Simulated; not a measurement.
Timings for C2H3OS: PBE, CCSD(T) and more

C2H3OS has 7 atoms, and is taken here with a charge of +1 and with spin multiplicity 1. A run at the CCSD(T)/def2-TZVPP level (177 basis functions) finished in 13 s, on 2 threads of an Arm Neoverse V2. Every run below took under a minute.

Neighbour distances: S–O 1.88 Å, C–S 1.74 Å, C–O 1.15 Å, C–H 1.09 to 1.12 Å. Single points, run with an electronic-structure code. Settings: def2-TZVPP (177 functions). Each one ran with 2 threads of an Arm Neoverse V2.

Method     Energy (hartree)  Correlation energy (hartree)  HOMO–LUMO gap (eV)  Wall time  Notes
PBE-D4     −550.74432        –                             –                   1.4 s
r²SCAN-D4  −550.97327        –                             –                   2.8 s
B3LYP-D4   −551.11668        –                             –                   1.8 s
PBE0-D4    −550.77325        –                             4.18                1.7 s
ωB97M-V    −551.02129        –                             –                   6.0 s
CCSD(T)    −550.32234        −0.74624                      –                   13 s       8 frozen orbitals

On like hardware and at like settings, r²SCAN-D4 took about 2.1 times as long as PBE-D4, ωB97M-V about 4.5 times and CCSD(T) about 9.3 times.

The CCSD(T) run was launched with:
    dft run in.yaml --threads 2 --pin off --events-out ev --progress --plain --max-ram 4352MiB

Times are wall-clock times, each measured once on a host shared with other jobs, which makes it rough. The times of the program are those of a development build of December 2026. Unless noted, its times include a search for a lower state from other starts. Results belong to these settings; their convergence is not shown here.
